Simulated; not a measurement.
# SnSi47O96: results and run times by method

The system is a supercell of composition SnSi47O96. A run at the HSE06 level (144 atoms, 1×1×1 k mesh) needed 8.0 min, on 8 threads of an Arm Neoverse V1, building on an earlier run. Every run below took under ten minutes.

Cell: 144 atoms, edges of 11.362, 14.372 and 14.189 Å, angles of 90°, 90° and 108.4°, 15.27 Å³ per atom. Single points with forces, run with an electronic-structure code. Settings: no spin polarisation. Each run used 8 threads of an Arm Neoverse V1.

| Method | Basis | k mesh | Gap (eV) | Largest force (eV/Å) | Wall time | Notes |
| --- | --- | --- | --- | --- | --- | --- |
| PBE | PAW (an earlier set), 420 eV | 2×2×2 shifted | 4.30 | 0.011 | 5.0 min | started from an earlier run; also populations and analysis of states |
| r²SCAN | PAW (an earlier set), 500 eV | 1×1×1 | 4.86 | 0.387 | 52 s |  |
| HSE06 | PAW (an earlier set), 420 eV | 1×1×1 | 6.12 | 0.536 | 8.0 min | started from an earlier run; also populations and analysis of states |

No ratio to PBE is drawn for r²SCAN or HSE06, since the runs differ in settings.

The HSE06 run was launched with `dft run input.yaml --threads 8 --pin off --max-ram 19783MiB --backend cpu --events-out ev --progress --plain --runs-dir out`.

Each time is the wall time of a single run on a host shared with other jobs, which makes it rough. The times of the program are those of a development build of December 2026. Gaps lie between the cell's highest filled and lowest empty level on the k mesh. The results hold for the settings shown, and need not be converged.
